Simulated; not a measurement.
# How long does PBE0 take for C2H10Al2O2?

C2H10Al2O2 has 16 atoms, and is taken here as neutral and with spin multiplicity 3, which need not be its ground state. A run at the PBE0-D4/def2-TZVP level (258 basis functions) needed 5.0 s, on 4 threads of an AMD EPYC 9R45 (Zen 5). Every run below took under ten seconds.

Neighbour distances include: Al–Al 2.87 Å, Al–O 1.88 Å, C–O 1.43 Å, Al–H 1.60 Å. Single points, computed with an electronic-structure code. Settings: def2-TZVP (258 functions); unrestricted; no search from other starts. Each run used 4 threads of an AMD EPYC 9R45 (Zen 5).

| Method | Energy (hartree) | Wall time | Notes |
| --- | --- | --- | --- |
| PBE-D4 | −717.03267 | 2.5 s | started from an earlier run |
| r²SCAN-D4 | −717.39626 | 9.0 s | started from an earlier run |
| PBE0-D4 | −717.07021 | 5.0 s |  |

No ratio to PBE-D4 is drawn for r²SCAN-D4 or PBE0-D4, because of different settings or a start from an earlier run.

The PBE0-D4 run was launched with `dft run in.yaml --threads 4 --pin off --events-out ev --progress --plain --max-ram 4787MiB`.

Times are wall-clock times, each measured once on a host shared with other jobs, which makes it rough. The program was a development build of December 2026, and later builds may differ in speed. Results belong to these settings; their convergence is not shown here.
